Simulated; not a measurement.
# Timings for AlBSnH3F2: r²SCAN, CCSD(T) and more

AlBSnH3F2 has 8 atoms, and is taken here with a charge of +1 and with spin multiplicity 1. A run at the CCSD(T)/def2-SVP level (101 basis functions) needed 9.9 s, on 2 threads of an Intel Xeon Platinum 8259CL (Cascade Lake).

Neighbour distances include: Al–Sn 2.81 Å, Al–F 1.65 to 2.01 Å, B–F 1.40 Å, Sn–H 1.78 Å. Single points, computed with an electronic-structure code. Settings: core potential. Each one ran with 2 threads of an Intel Xeon Platinum 8259CL (Cascade Lake).
- MP2 (def2-TZVPP, 227 functions; 12 frozen orbitals): 6.9 s; energy −681.52445 hartree, correlation energy −0.95892 hartree
- CCSD(T) (def2-SVP, 101 functions; 12 frozen orbitals): 9.9 s; energy −680.83271 hartree, correlation energy −0.64335 hartree

No cost ratio is given, since the runs differ in settings.

Another geometry was used too. Neighbour distances include: Al–Sn 2.70 Å, Al–F 1.64 to 1.95 Å, B–F 1.36 Å, Sn–H 1.85 Å. Single point, run with an electronic-structure code. Settings: def2-SVP (101 functions); no search from other starts; core potential. r²SCAN-D4 took 2.5 s on 2 threads of an Intel Xeon Platinum 8259CL (Cascade Lake). Result: energy −682.58351 hartree, HOMO–LUMO gap 2.60 eV.

The CCSD(T)/def2-SVP run was launched with `dft run input.yaml --threads 2 --pin off --max-ram 4350MiB --events-out events.jsonl --progress --plain --runs-dir runs`.

Each time is the wall time of a single run on a shared host, where other jobs can slow it. The times of the program are those of a development build of December 2026. Unless noted, its times include a search for a lower state from other starts. Results belong to these settings; their convergence is not shown here.
